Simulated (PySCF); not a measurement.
# The cost of calculations on C5H7F

C5H7F (SMILES CC1C=C(F)C1) has 13 atoms, and is taken here as neutral and with spin multiplicity 1. An NMR calculation at the PBE0/pcSseg-1 level (137 basis functions) needed 38 s in PySCF, on 1 thread of an AMD EPYC. Every run below took under a minute.

Neighbour distances: C–F 1.34 Å, C–C 1.32 to 1.56 Å, C–H 1.07 to 1.09 Å. NMR calculations, computed with PySCF 2.14.0 (with in-house routines). Settings: density fitting. Hardware for each run: 1 thread of an AMD EPYC.

| Method | Basis | Mean C shielding (ppm) | Mean H shielding (ppm) | HOMO–LUMO gap (eV) | Wall time | Notes |
| --- | --- | --- | --- | --- | --- | --- |
| HSE06 | STO-3G (37 functions) | 172.3 | 31.15 | 7.73 | 9.2 s |  |
| PBE0 | pcSseg-1 (137 functions) | 112.2 | 29.41 | 7.83 | 38 s | also field gradients and fields on a grid |

No cost ratio is given, since the runs differ in settings.

Times are wall-clock times, each measured once on a shared host, where other jobs can slow it. Results belong to these settings; their convergence is not shown here.
